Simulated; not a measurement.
# Cs3 at 10 levels of theory: results, times and hardware

Cs3 has 3 atoms, and is taken here with a charge of −1 and with spin multiplicity 3, which need not be its ground state. A run at the CCSD(T)/def2-TZVPPD level (117 basis functions) finished in 31 s, on 4 threads of an Intel Xeon at 2.5 GHz, building on an earlier run.

Neighbour distances: Cs–Cs 5.40 Å. Single points, run with an electronic-structure code. Settings: unrestricted; core potential; started from an earlier run. Each run used 4 threads of an Intel Xeon at 2.5 GHz.

| Method | Basis | Energy (hartree) | Correlation energy (hartree) | Wall time | Notes |
| --- | --- | --- | --- | --- | --- |
| PBE | def2-TZVPD (96 functions) | −60.48898 | – | 5.0 s | no search from other starts |
| revPBE | def2-TZVPD (96 functions) | −60.56268 | – | 6.0 s | no search from other starts |
| B97M-V | def2-TZVPD (96 functions) | −60.51043 | – | 18 s | no search from other starts |
| r²SCAN | def2-TZVPD (96 functions) | −60.48528 | – | 31 s | no search from other starts |
| LC-ωPBE | def2-TZVPD (96 functions) | −60.51757 | – | 15 s | no search from other starts |
| PBE0 | def2-TZVPD (96 functions) | −60.46276 | – | 76 s |  |
| B2PLYP | def2-TZVPD (96 functions) | −60.21667 | – | 11 s | no frozen orbitals; no search from other starts |
| MP2 | def2-TZVPD (96 functions) | −59.90725 | −0.32491 | 2.1 s | no frozen orbitals; no search from other starts |
| RPA@PBE | def2-TZVPD (96 functions) | −60.11326 | −0.55779 | 4.9 s | no frozen orbitals; no search from other starts |
| CCSD(T) | def2-TZVPPD (117 functions) | −60.08118 | −0.49879 | 31 s | no frozen orbitals; no search from other starts |

No ratio to PBE/def2-TZVPD is drawn for the higher levels, because of different settings or a start from an earlier run. The highest filled level lies above zero in at least one run, where the extra charge is then held only by the finite basis. ⟨S²⟩ of the unrestricted determinant reaches 2.60, against 2.00 for a pure spin state. The T1 diagnostic reaches 0.066, so coupled cluster is less dependable here than usual.

The CCSD(T)/def2-TZVPPD run was launched with `dft run in.yaml --threads 4 --pin off --events-out ev --progress --plain --max-ram 3916MiB`.

Each time is the wall time of a single run on a shared host, where other jobs can slow it. The program was a development build of December 2026, and later builds may differ in speed. Unless noted, its times include a search for a lower state from other starts. The results hold for the settings shown, and need not be converged.
